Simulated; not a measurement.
# The cost of calculations on C3H2Li2

C3H2Li2 has 7 atoms, and is taken here as neutral and with spin multiplicity 3, which need not be its ground state. A run at the r²SCAN-D4/def2-SVP level (70 basis functions) finished in 1.9 s, on 1 thread of an Intel Xeon 6975P-C (Granite Rapids). Every run below took under ten seconds.

Neighbour distances: C–C 1.26 to 1.32 Å, Li–C 2.08 to 2.51 Å, Li–Li 2.31 Å, C–H 1.06 to 1.08 Å. Single points, computed with an electronic-structure code. Settings: unrestricted. Hardware for each run: 1 thread of an Intel Xeon 6975P-C (Granite Rapids).
- r²SCAN-D4 (def2-SVP, 70 functions; no search from other starts): 1.9 s; energy −130.25720 hartree
- HF (STO-3G, 27 functions): 0.18 s; energy −127.91305 hartree

No ratio is drawn from the two times, since the runs differ in settings. ⟨S²⟩ of the unrestricted determinant reaches 2.28, against 2.00 for a pure spin state.

The r²SCAN-D4/def2-SVP run was launched with `dft run input.yaml --threads 1 --pin off --max-ram 2610MiB --events-out events.jsonl --progress --plain --runs-dir runs`.

Each time is the wall time of a single run on a shared host, where other jobs can slow it. The program was a development build of December 2026, and later builds may differ in speed. Unless noted, its times include a search for a lower state from other starts. The results hold for the settings shown, and need not be converged.
